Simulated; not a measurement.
# The cost of calculations on TaOF4

TaOF4 has 6 atoms, and is taken here with a charge of −1 and with spin multiplicity 1. A run at the CCSD(T)/def2-SVPD level (150 basis functions) finished in 57 s, on 4 threads of an Arm Neoverse V2, building on an earlier run.

Neighbour distances: Ta–F 1.95 Å, Ta–O 1.75 Å. Single points, computed with an electronic-structure code. Settings: no search from other starts; core potential; started from an earlier run. Each run used 4 threads of an Arm Neoverse V2.

| Method | Basis | Energy (hartree) | Correlation energy (hartree) | HOMO–LUMO gap (eV) | Wall time | Notes |
| --- | --- | --- | --- | --- | --- | --- |
| BLYP-D4 | def2-TZVPD (243 functions) | −532.27295 | – | 5.59 | 2.9 s |  |
| PBE-D4 | def2-TZVPD (243 functions) | −531.88982 | – | 5.63 | 2.4 s |  |
| r²SCAN-D4 | def2-TZVPD (243 functions) | −532.13851 | – | 6.15 | 4.9 s | also forces |
| B3LYP-D4 | def2-TZVPD (243 functions) | −532.32388 | – | 7.61 | 3.6 s |  |
| PBE0-D4 | def2-TZVPD (243 functions) | −531.81884 | – | 8.17 | 3.2 s |  |
| ωB97X-V | def2-TZVPD (243 functions) | −532.09944 | – | 11.89 | 9.5 s |  |
| MP2 | def2-TZVPD (243 functions) | −531.28627 | −1.64429 | – | 3.9 s | 5 frozen orbitals |
| RPA@PBE | def2-TZVPD (243 functions) | −531.90506 | −2.37737 | – | 7.5 s | 5 frozen orbitals |
| CCSD(T) | def2-SVPD (150 functions) | −530.39861 | −1.34092 | – | 57 s | 5 frozen orbitals |

No ratio to PBE-D4/def2-TZVPD is drawn for the higher levels, because of different settings or a start from an earlier run.

The CCSD(T)/def2-SVPD run was launched with `dft run in.yaml --threads 4 --pin off --events-out ev --progress --plain --max-ram 3916MiB`.

Times are wall-clock times, each measured once on a shared host, where other jobs can slow it. The times of the program are those of a development build of December 2026. Results belong to these settings; their convergence is not shown here.
